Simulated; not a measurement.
# How long does PBE0 take for Sn6?

Sn6 has 6 atoms, and is taken here as neutral and with spin multiplicity 1. A run at the PBE0-D4/def2-TZVP level (300 basis functions) took 21 s, on 4 threads of an Arm Neoverse V1. Every run below took under a minute.

Neighbour distances: Sn–Sn 2.87 to 3.16 Å. Single points, computed with an electronic-structure code. Settings: def2-TZVP (300 functions); no search from other starts; core potential. Each run used 4 threads of an Arm Neoverse V1.

| Method | Energy (hartree) | HOMO–LUMO gap (eV) | Wall time | Notes |
| --- | --- | --- | --- | --- |
| PBE-D4 | −1286.09304 | 0.76 | 9.0 s | started from an earlier run |
| BHLYP-D4 | −1285.64754 | 3.17 | 26 s | started from an earlier run |
| PBE0-D4 | −1286.11875 | 1.96 | 21 s |  |

No ratio to PBE-D4 is drawn for BHLYP-D4 or PBE0-D4, because of different settings or a start from an earlier run.

The PBE0-D4 run was launched with `dft run in.yaml --threads 4 --pin off --events-out ev --progress --plain --max-ram 6963MiB`.

Each time is the wall time of a single run on a shared host, where other jobs can slow it. The times of the program are those of a development build of December 2026. Results belong to these settings; their convergence is not shown here.
